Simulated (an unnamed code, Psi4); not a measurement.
# How long does CCSD(T) take for AlN2H4Cl?

AlN2H4Cl (SMILES [NH2][Al]([NH2])[Cl]) has 8 atoms, and is taken here as neutral and with spin multiplicity 1. A run at the CCSD(T)/def2-TZVPP level (202 basis functions) finished in 38 s in the unnamed code, on 4 threads of an Arm Neoverse V1.

Neighbour distances: Al–Cl 2.10 Å, Al–N 1.76 Å, N–H 1.01 Å. Single points, run with the unnamed code. Hardware for each run: 4 threads of an Arm Neoverse V1.

| Method | Basis | Energy (hartree) | Correlation energy (hartree) | HOMO–LUMO gap (eV) | Dipole (D) | Wall time | Notes |
| --- | --- | --- | --- | --- | --- | --- | --- |
| LDA | def2-TZVPP (202 functions) | −811.31593 | – | 4.92 | – | 0.80 s |  |
| BLYP-D4 | def2-TZVPP (202 functions) | −814.74599 | – | 4.82 | – | 1.3 s |  |
| B97M-V | def2-TZVPP (202 functions) | −814.57584 | – | 5.46 | – | 5.5 s |  |
| r²SCAN-D4 | def2-TZVPP (202 functions) | −814.65682 | – | 5.77 | 2.51 | 3.4 s | also forces |
| HSE06-D4 | def2-TZVPP (202 functions) | −814.36106 | – | 6.40 | – | 2.0 s |  |
| LC-ωPBE | def2-TZVPP (202 functions) | −814.49857 | – | 12.21 | – | 1.7 s |  |
| PBE0-D4 | def2-TZVPP (202 functions) | −814.38086 | – | 7.18 | – | 1.9 s |  |
| B2PLYP | def2-TZVPP (202 functions) | −814.44302 | – | – | – | 3.3 s | 12 frozen orbitals |
| MP2 | def2-TZVPD (199 functions) | −813.82394 | −0.94270 | – | – | 2.2 s | no frozen orbitals |
| RPA@PBE | def2-TZVPP (202 functions) | −813.95965 | −1.11796 | – | – | 4.2 s | 12 frozen orbitals |
| CCSD(T) | def2-TZVPP (202 functions) | −813.63783 | −0.75465 | – | – | 38 s | 12 frozen orbitals |

With matching settings and hardware, B2PLYP/def2-TZVPP took about 2.5 times as long as BLYP-D4/def2-TZVPP, RPA@PBE/def2-TZVPP about 3.2 times and CCSD(T)/def2-TZVPP about 29 times. No ratio to BLYP-D4/def2-TZVPP is drawn for r²SCAN-D4/def2-TZVPP or MP2/def2-TZVPD, since the runs differ in settings.

Neighbour distances: Al–Cl 2.10 Å, Al–N 1.76 Å, N–H 1.01 Å. Single points, run with Psi4 1.11. Settings: density fitting.

| Method | Basis | Energy (hartree) | Correlation energy (hartree) | HOMO–LUMO gap (eV) | Dipole (D) | Notes |
| --- | --- | --- | --- | --- | --- | --- |
| PBE-D4 | def2-TZVPP (202 functions) | −814.31280 | – | 4.93 | 2.46 |  |
| r²SCAN-D4 | def2-TZVPP (202 functions) | −814.65680 | – | 5.77 | 2.51 |  |
| ωB97M-V | def2-TZVPP (202 functions) | −814.69186 | – | 11.10 | 2.47 |  |
| MP2 | def2-QZVPP (374 functions) | −813.65933 | −0.75018 | – | – | 12 frozen orbitals; density fitting for correlation |
| CCSD(T) | def2-TZVPP (202 functions) | −813.63857 | −0.75547 | – | – | 12 frozen orbitals; density fitting for correlation |

No ratio to PBE-D4/def2-TZVPP is drawn for the higher levels, since the runs differ in hardware or settings.

The CCSD(T)/def2-TZVPP (unnamed code) run was launched with `dft run in.yaml --threads 4 --pin off --events-out ev --progress --plain --max-ram 10444MiB`.

Each time is the wall time of a single run on a host shared with other jobs, which makes it rough. The unnamed code was a development build of December 2026, and later builds may differ in speed. Unless noted, its times include a search for a lower state from other starts. Results belong to these settings; their convergence is not shown here.
